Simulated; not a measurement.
C7H4Cl2O: results and run times by method

C7H4Cl2O (SMILES O=C(Cl)c1ccc(Cl)cc1) has 14 atoms, and is taken here as neutral and with spin multiplicity 1. A run at the CCSD(T)/def2-TZVPP level (388 basis functions) needed 19 s, on one NVIDIA H100 GPU and 2 threads of an AMD EPYC 7R13 (Zen 3). Every run below took under a minute.

Neighbour distances: C–Cl 1.72 to 1.79 Å, C–O 1.19 Å, C–C 1.38 to 1.47 Å, C–H 1.08 Å. Single points, run with an electronic-structure code. Each one ran with one NVIDIA H100 GPU and 2 threads of an AMD EPYC 7R13 (Zen 3).

Method     Basis                       Energy (hartree)  Correlation energy (hartree)  HOMO–LUMO gap (eV)  Dipole (D)  Wall time  Notes
BLYP-D4    def2-TZVPP (388 functions)  −1264.87131       –                             3.60                –           2.3 s
revPBE-D4  def2-TZVPP (388 functions)  −1264.74441       –                             3.64                –           3.2 s
B97M-V     def2-TZVPP (388 functions)  −1264.70973       –                             4.04                –           3.7 s
r²SCAN-D4  def2-TZVPP (388 functions)  −1264.70702       –                             3.93                2.56        2.7 s      also forces
BHLYP-D4   def2-TZVPP (388 functions)  −1264.76100       –                             7.33                –           2.9 s
HSE06-D4   def2-TZVPP (388 functions)  −1264.22806       –                             4.71                –           2.7 s
PBE0-D4    def2-TZVPP (388 functions)  −1264.26215       –                             5.47                –           2.3 s
B2PLYP     def2-TZVPP (388 functions)  −1264.40853       –                             –                   –           4.7 s      18 frozen orbitals
MP2        def2-QZVPP (716 functions)  −1263.28304       −1.81814                      –                   –           8.5 s      18 frozen orbitals
RPA@PBE    def2-TZVPP (388 functions)  −1263.96349       −2.64222                      –                   –           3.2 s      18 frozen orbitals
CCSD(T)    def2-TZVPP (388 functions)  −1263.24466       −1.81891                      –                   –           19 s       18 frozen orbitals

No ratio to BLYP-D4/def2-TZVPP is drawn for the higher levels, because of different settings or a GPU on a shared host.

The CCSD(T)/def2-TZVPP run was launched with:
    dft run in.yaml --threads 2 --pin off --events-out ev --progress --plain --max-ram 22528MiB --backend cuda --devices 0, --max-vram 18GiB

Each time is the wall time of a single run on a shared host, where other jobs can slow it. Other jobs may have used the GPU too. The program was a development build of December 2026, and later builds may differ in speed. Unless noted, its times include a search for a lower state from other starts. The results hold for the settings shown, and need not be converged.
